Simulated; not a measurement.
# NaSi128 at 2 levels of theory: results, times and hardware

The system is a supercell of composition NaSi128 with a charge of +1 per cell. A run at the HSE06 level (129 atoms, 1×1×1 shifted k mesh) needed 1.7 min, on one NVIDIA GB300 GPU and 8 threads of an Arm Neoverse V2. Every run below took under five minutes.

Cell: 129 atoms, edges of 15.366 Å, angles of 60°, 19.89 Å³ per atom. Single point with forces, populations and analysis of states, run with an electronic-structure code. Settings: plane waves to 420 eV with PAW; a 1×1×1 shifted k mesh; no spin polarisation; symmetry off. HSE06 took 1.7 min on one NVIDIA GB300 GPU and 8 threads of an Arm Neoverse V2. Result: gap 1.42 eV, largest force 0.092 eV/Å.

Starting cell: 129 atoms, edges of 15.366 Å, angles of 60°, 19.89 Å³ per atom. Its atoms' positions may differ from those above. Relaxation of the atoms, computed with an electronic-structure code. Further output: populations. Settings: plane waves to 420 eV with PAW; a 1×1×1 shifted k mesh; no spin polarisation; symmetry off. PBEsol took 12 s on one NVIDIA GB300 GPU and 8 threads of an Arm Neoverse V2. Result: gap 0.68 eV.

Times are wall-clock times, each measured once on a shared host, where other jobs can slow it. Other jobs may have used the GPU too. The times of the program are those of a development build of December 2026. Gaps lie between the cell's highest filled and lowest empty level on the k mesh. The results hold for the settings shown, and need not be converged.
